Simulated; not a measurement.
# How long does CCSD(T) take for C3H3F3OS2?

C3H3F3OS2 (SMILES O=[SH]C(=S)CC(F)(F)F) has 12 atoms, and is taken here as neutral and with spin multiplicity 1. A run at the CCSD(T)/def2-SVP level (149 basis functions) finished in 29 s, on 2 threads of an Intel Xeon 6975P-C (Granite Rapids).

Neighbour distances include: S–O 1.50 Å, C–S 1.61 to 1.85 Å, C–F 1.33 to 1.34 Å, C–C 1.49 to 1.52 Å. Single points, computed with an electronic-structure code. Each run used 2 threads of an Intel Xeon 6975P-C (Granite Rapids).

| Method | Basis | Energy (hartree) | Correlation energy (hartree) | HOMO–LUMO gap (eV) | Dipole (D) | Wall time | Notes |
| --- | --- | --- | --- | --- | --- | --- | --- |
| PBE0 | def2-SVPD (230 functions) | −1285.84394 | – | 3.86 | 2.65 | 8.7 s | also forces |
| MP2 | def2-TZVPP (343 functions) | −1285.56959 | −1.81789 | – | – | 14 s | 17 frozen orbitals |
| CCSD(T) | def2-SVP (149 functions) | −1284.34158 | −1.49147 | – | – | 29 s | 17 frozen orbitals |

No ratio to PBE0/def2-SVPD is drawn for MP2/def2-TZVPP or CCSD(T)/def2-SVP, since the runs differ in settings.

Another geometry was used too. Neighbour distances include: S–O 1.46 Å, C–S 1.61 to 1.87 Å, C–F 1.34 Å, C–C 1.49 to 1.53 Å. Single point, run with an electronic-structure code. Settings: def2-SVP (149 functions); no search from other starts. r²SCAN-D4 took 2.0 s on 2 threads of an Intel Xeon 6975P-C (Granite Rapids). Result: energy −1286.28962 hartree.

The CCSD(T)/def2-SVP run was launched with `dft run input.yaml --threads 2 --pin off --max-ram 5220MiB --events-out events.jsonl --progress --plain --runs-dir runs`.

Times are wall-clock times, each measured once on a host shared with other jobs, which makes it rough. The program was a development build of December 2026, and later builds may differ in speed. Unless noted, its times include a search for a lower state from other starts. Results belong to these settings; their convergence is not shown here.
